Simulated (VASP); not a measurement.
# What PBE and r²SCAN cost for BaHgI4

The system is a crystal of composition BaHgI4. A run at the r²SCAN level (6 atoms, 4×6×4 k mesh) needed 18 min in VASP, with 1 MPI rank on an AMD EPYC (Zen 5).

Cell: 6 atoms, space group P2/m, edges of 7.787, 4.724 and 8.281 Å, angles of 90°, 90.9° and 90°, 50.77 Å³ per atom. Single points with forces and stress, computed with VASP 6.6.1. Settings: a 4×6×4 k mesh; no spin polarisation.
- PBE (plane waves to 520 eV with PAW (Ba_sv, Hg, I)): 7.1 min with 1 MPI rank on an Intel Xeon Platinum 8488C (Sapphire Rapids); gap 1.27 eV, pressure 0.1 GPa, largest force 0.045 eV/Å
- r²SCAN (plane waves to 550 eV with PAW (Ba_sv, Hg, I)): 18 min with 1 MPI rank on an AMD EPYC (Zen 5); gap 1.54 eV, pressure −0.3 GPa, largest force 0.086 eV/Å

No ratio is drawn from the two times, since the runs differ in hardware and settings. The time of r²SCAN includes a first step with PBE, which took 4.3 min.

Each step of the r²SCAN run was launched with `mpirun -np 1 vasp_std > vasp.out`.

Times are wall-clock times, each measured once on a shared host, where other jobs can slow it. Gaps are read on the k mesh, which can miss the band edges. Results belong to these settings; their convergence is not shown here.
